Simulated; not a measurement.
# The cost of calculations on CH4F3Si

CH4F3Si has 9 atoms, and is taken here as neutral and with spin multiplicity 2. A geometry optimisation at the PBE0-D4/6-31G* level (87 basis functions) took 13 s, on 2 threads of an Arm Neoverse V1. Every run below took under a minute.

Neighbour distances at the start: C–F 1.32 Å, Si–H 1.47 to 1.49 Å. No bond of normal length joins SiH4 and CF3, which come within 2.31 Å. Geometry optimisation, run with an electronic-structure code. Settings: 6-31G* (87 functions); unrestricted. PBE0-D4 took 13 s on 2 threads of an Arm Neoverse V1. Result: energy −628.96473 hartree, dipole 0.24 D.

Neighbour distances at the start: C–F 1.32 Å, Si–H 1.48 to 1.49 Å. No bond of normal length joins SiH4 and CF3, which come within 2.31 Å. Geometry optimisation, computed with an electronic-structure code. Settings: def2-SVP (94 functions); unrestricted. r²SCAN took 13 s on 4 threads of an Arm Neoverse V1. Result: energy −628.91320 hartree, dipole 0.32 D.

The PBE0-D4/6-31G* run was launched with `dft run input.yaml --threads 2 --pin off --max-ram 3072MiB --backend cpu --events-out ev --progress --plain --runs-dir out`.

Each time is the wall time of a single run on a host shared with other jobs, which makes it rough. The times of the program are those of a development build of December 2026. Unless noted, its times include a search for a lower state from other starts. Results belong to these settings; their convergence is not shown here.
